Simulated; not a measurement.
Timings for GaBH2SeSO: B3LYP5 and BHLYP

GaBH2SeSO has 7 atoms, and is taken here with a charge of −1 and with spin multiplicity 2. A run at the BHLYP-D4/cc-pVTZ-DK level (208 basis functions) took 2.9 min, on 2 threads of an Intel Xeon at 2.5 GHz. Every run below took under five minutes.

Neighbour distances include: Ga–S 2.19 Å, B–Se 1.95 Å, Ga–O 1.85 Å, Ga–B 2.34 Å. Single point, computed with an electronic-structure code. Settings: 6-31G* (114 functions); unrestricted. B3LYP5 took 19 s on 2 threads of an Intel Xeon at 2.5 GHz. Result: energy −4825.15308 hartree.

Another geometry was used too. Neighbour distances include: Ga–S 2.20 Å, B–Se 1.91 Å, Ga–O 1.82 Å, Ga–B 2.37 Å. The geometry need not be a minimum. Single point with forces, run with an electronic-structure code. Settings: cc-pVTZ-DK (208 functions); restricted open-shell. BHLYP-D4 took 2.9 min on 2 threads of an Intel Xeon at 2.5 GHz. Result: energy −4874.46844 hartree.

The BHLYP-D4/cc-pVTZ-DK run was launched with:
    dft run in.yaml --threads 2 --pin off --events-out ev --progress --plain --max-ram 4352MiB

Times are wall-clock times, each measured once on a shared host, where other jobs can slow it. The times of the program are those of a development build of December 2026. Unless noted, its times include a search for a lower state from other starts. Results belong to these settings; their convergence is not shown here.
